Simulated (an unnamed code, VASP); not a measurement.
How long does HSE06 take for SrSi23O47?

The system is a supercell of composition SrSi23O47 with a charge of −1 per cell. A run at the HSE06 level (71 atoms, 1×1×1 k mesh) needed 4.1 min in the unnamed code, on 8 threads of an Arm Neoverse N1, building on an earlier run.

Cell: 71 atoms, edges of 10.042, 10.042 and 11.019 Å, angles of 90°, 90° and 120°, 13.55 Å³ per atom. Single points with forces, computed with the unnamed code. Settings: a 1×1×1 k mesh; spin-polarised; total moment held. Each one ran with 8 threads of an Arm Neoverse N1.

Method  Basis                         Gap (eV)  Largest force (eV/Å)  Net moment (μB)  Wall time  Notes
PBE     PAW (an earlier set), 420 eV  1.74      0.039                 1.00             7.7 s      started from an earlier run
r²SCAN  PAW (an earlier set), 500 eV  2.63      0.555                 1.00             43 s
HSE06   PAW (an earlier set), 420 eV  3.22      0.699                 1.00             4.1 min    started from an earlier run; also populations, field gradients and analysis of states

No ratio to PBE is drawn for r²SCAN or HSE06, since the runs differ in settings. The gap is 1.48 eV wider with HSE06 than with PBE.

The cell is the same as above. Single points with forces, stress and populations, run with VASP 6.6.1. Settings: a 1×1×1 k mesh; spin-polarised; total moment held.

Method  Basis                       Largest force (eV/Å)  Net moment (μB)  Hardware
PBE     PAW (O, Si, Sr_sv), 520 eV  0.136                 1.00             1 × NVIDIA H100 + 1 MPI rank, AMD EPYC 7R13 (Zen 3)
r²SCAN  PAW (O, Si, Sr_sv), 580 eV  0.516                 1.00             1 × NVIDIA H100 + 4 MPI ranks, AMD EPYC 7R13 (Zen 3)

The HSE06 run was launched with:
    dft run input.yaml --threads 8 --pin off --max-ram 19783MiB --backend cpu --events-out ev --progress --plain --runs-dir out

Times are wall-clock times, each measured once on a host shared with other jobs, which makes it rough. The unnamed code was a development build of December 2026, and later builds may differ in speed. With spin, its times can include a search for a lower state. Gaps lie between the cell's highest filled and lowest empty level on the k mesh. The 1×1×1 mesh is coarse, and a denser one would cost more. Results belong to these settings; their convergence is not shown here.
